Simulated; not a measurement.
# The cost of calculations on CH4BeGeSi

CH4BeGeSi has 8 atoms, and is taken here as neutral and with spin multiplicity 1. A run at the r²SCAN-D4/def2-SVP level (93 basis functions) needed 1.6 s, on 2 threads of an Arm Neoverse V2. Every run below took under ten seconds.

Neighbour distances include: Ge–Si 2.86 Å, Ge–C 1.94 Å, Be–Ge 2.63 Å, Si–C 1.77 Å. Single points, computed with an electronic-structure code. Each one ran with 2 threads of an Arm Neoverse V2.

| Method | Basis | Energy (hartree) | Wall time | Notes |
| --- | --- | --- | --- | --- |
| r²SCAN-D4 | def2-SVP (93 functions) | −2421.16930 | 1.6 s | no search from other starts |
| HF | STO-3G (41 functions) | −2391.39123 | 0.16 s |  |

No cost ratio is given, since the runs differ in settings.

The r²SCAN-D4/def2-SVP run was launched with `dft run input.yaml --threads 2 --pin off --max-ram 4350MiB --events-out events.jsonl --progress --plain --runs-dir runs`.

Times are wall-clock times, each measured once on a shared host, where other jobs can slow it. The program was a development build of December 2026, and later builds may differ in speed. Unless noted, its times include a search for a lower state from other starts. Results belong to these settings; their convergence is not shown here.
